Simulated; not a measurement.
# MgF: results and run times by method

MgF has 2 atoms, and is taken here as neutral and with spin multiplicity 2. A run at the CCSD(T)/def2-QZVPP level (120 basis functions) needed 3.1 s, on 4 threads of an Intel Xeon Platinum 8488C (Sapphire Rapids).

Neighbour distances: Mg–F 1.76 Å. The geometry need not be a minimum. Single points, run with an electronic-structure code.

| Method | Basis | Energy (hartree) | Correlation energy (hartree) | Wall time | Hardware | Notes |
| --- | --- | --- | --- | --- | --- | --- |
| PBE | 6-31G (22 functions) | −299.69416 | – | 0.54 s | 1 thread, Arm Neoverse V1 | unrestricted |
| B97M-V | 6-31G (22 functions) | −299.83241 | – | 2.5 s | 1 thread, Arm Neoverse V1 | unrestricted |
| r²SCAN | 6-31G (22 functions) | −299.84856 | – | 1.3 s | 1 thread, Arm Neoverse V1 | unrestricted |
| HF | 6-31G (22 functions) | −299.06138 | – | 0.12 s | 1 thread, Arm Neoverse V1 | unrestricted |
| B3LYP | 6-31G (22 functions) | −299.93404 | – | 0.78 s | 1 thread, Arm Neoverse V1 | unrestricted |
| PBE0 | 6-31G (22 functions) | −299.71343 | – | 0.78 s | 1 thread, Arm Neoverse V1 | unrestricted |
| ωB97M-V | 6-31G (22 functions) | −299.87303 | – | 3.9 s | 1 thread, Arm Neoverse V1 | unrestricted |
| B2PLYP | 6-31G (22 functions) | −299.70979 | – | 0.90 s | 1 thread, Arm Neoverse V1 | 6 frozen orbitals; unrestricted |
| MP2 | 6-31G (22 functions) | −299.19613 | −0.13479 | 0.09 s | 1 thread, Intel Xeon Platinum 8581C (Emerald Rapids) | 6 frozen orbitals; unrestricted; no search from other starts; density fitting |
| RPA@PBE | 6-31G (22 functions) | −299.24532 | −0.20693 | 0.72 s | 1 thread, Arm Neoverse V1 | 6 frozen orbitals; unrestricted |
| MRCISD+Q(3,8) | 6-31G (22 functions) | −299.19626 | – | 2.5 s | 1 thread, Arm Neoverse V1 | frozen core; restricted open-shell |
| CCSD(T) | 6-31G (22 functions) | −299.19774 | −0.13636 | 0.36 s | 1 thread, Arm Neoverse V1 | 6 frozen orbitals; unrestricted |
| CCSD(T) | def2-QZVPP (120 functions) | −299.46784 | −0.31016 | 3.1 s | 4 threads, Intel Xeon Platinum 8488C (Sapphire Rapids) | 6 frozen orbitals; unrestricted |
| CCSDT | 6-31G (22 functions) | −299.19796 | −0.13658 | 1.2 s | 1 thread, Arm Neoverse V1 | 6 frozen orbitals; unrestricted |
| CCSDT(Q) | 6-31G (22 functions) | −299.19837 | −0.13699 | 2.8 s | 1 thread, Arm Neoverse V1 | 6 frozen orbitals; unrestricted |
| CCSDTQ | 6-31G (22 functions) | −299.19829 | −0.13691 | 27 s | 1 thread, Arm Neoverse V1 | 6 frozen orbitals; unrestricted |
| full CI | 6-31G (22 functions) | −299.19826 | – | 18 s | 1 thread, Arm Neoverse V1 | 6 frozen orbitals; restricted open-shell |

No ratio to PBE/6-31G is drawn for the higher levels, because of different hardware or settings or searches for a lower state. CCSDTQ/6-31G lies 0.55 millihartree below CCSD(T)/6-31G.

Neighbour distances at the start: Mg–F 1.76 Å. Geometry optimisations, run with an electronic-structure code. Settings: unrestricted.

| Method | Basis | Energy (hartree) | Correlation energy (hartree) | Dipole (D) | Wall time | Hardware | Notes |
| --- | --- | --- | --- | --- | --- | --- | --- |
| PBE-D4 | def2-TZVPP (63 functions) | −299.78459 | – | 3.19 | 3.7 s | 1 thread, Intel Xeon Platinum 8488C (Sapphire Rapids) |  |
| r²SCAN-D4 | def2-TZVPP (63 functions) | −299.93545 | – | 3.21 | 5.4 s | 1 thread, Intel Xeon Platinum 8488C (Sapphire Rapids) |  |
| B3LYP-D4 | def2-TZVPP (63 functions) | −300.02551 | – | 3.35 | 3.5 s | 1 thread, Intel Xeon Platinum 8488C (Sapphire Rapids) |  |
| B2PLYP | def2-TZVPP (63 functions) | −299.88686 | – | – | 10 s | 1 thread, Intel Xeon Platinum 8488C (Sapphire Rapids) | 2 frozen orbitals |
| MP2 | def2-TZVPP (63 functions) | −299.57981 | −0.43757 | – | 3.3 s | 1 thread, Arm Neoverse V2 | 2 frozen orbitals |
| CCSD(T) | cc-pV(T+d)Z | −299.48202 | −0.33725 | – | 31 s | 4 threads, Arm Neoverse V2 | 2 frozen orbitals |

No ratio to PBE-D4/def2-TZVPP is drawn for the higher levels, because of different hardware or settings or possibly different numbers of steps.

The CCSD(T)/def2-QZVPP run was launched with `dft run in.yaml --threads 4 --pin off --events-out ev --progress --plain --max-ram 9574MiB`.

Each time is the wall time of a single run on a shared host, where other jobs can slow it. The times of the program are those of a development build of December 2026. Unless noted, its times include a search for a lower state from other starts. Results belong to these settings; their convergence is not shown here.
